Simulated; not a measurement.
# GaHOCl: results and run times by method

GaHOCl has 4 atoms, and is taken here with a charge of +1 and with spin multiplicity 5, which need not be its ground state. A run at the RPA@PBE/cc-pVDZ level (64 basis functions) needed 11 s, on 1 thread of an Intel Xeon Platinum 8581C (Emerald Rapids). Every run below took under a minute.

Neighbour distances: Ga–Cl 2.49 Å, Ga–O 2.04 Å, Ga–H 1.65 Å. Single points, computed with an electronic-structure code. Settings: cc-pVDZ (64 functions); unrestricted. Hardware for each run: 1 thread of an Intel Xeon Platinum 8581C (Emerald Rapids).

| Method | Energy (hartree) | Correlation energy (hartree) | Wall time | Notes |
| --- | --- | --- | --- | --- |
| PBE | −2459.76789 | – | 7.0 s |  |
| revPBE | −2460.08324 | – | 7.5 s |  |
| r²SCAN | −2460.23973 | – | 23 s | also forces |
| HF | −2457.70808 | – | 12 s |  |
| B3LYP | −2460.37431 | – | 4.4 s |  |
| BHLYP | −2460.24347 | – | 11 s |  |
| ωB97M-V | −2460.14221 | – | 30 s | also forces |
| B2PLYP | −2459.66725 | – | 20 s | 20 frozen orbitals |
| RPA@PBE | −2458.20962 | −0.63015 | 11 s | 20 frozen orbitals |

No ratio to PBE is drawn for the higher levels, because of different settings or searches for a lower state.

The RPA@PBE run was launched with `dft run in.yaml --threads 1 --pin off --events-out ev --progress --plain --max-ram 2393MiB`.

Each time is the wall time of a single run on a shared host, where other jobs can slow it. The program was a development build of December 2026, and later builds may differ in speed. Unless noted, its times include a search for a lower state from other starts. The results hold for the settings shown, and need not be converged.
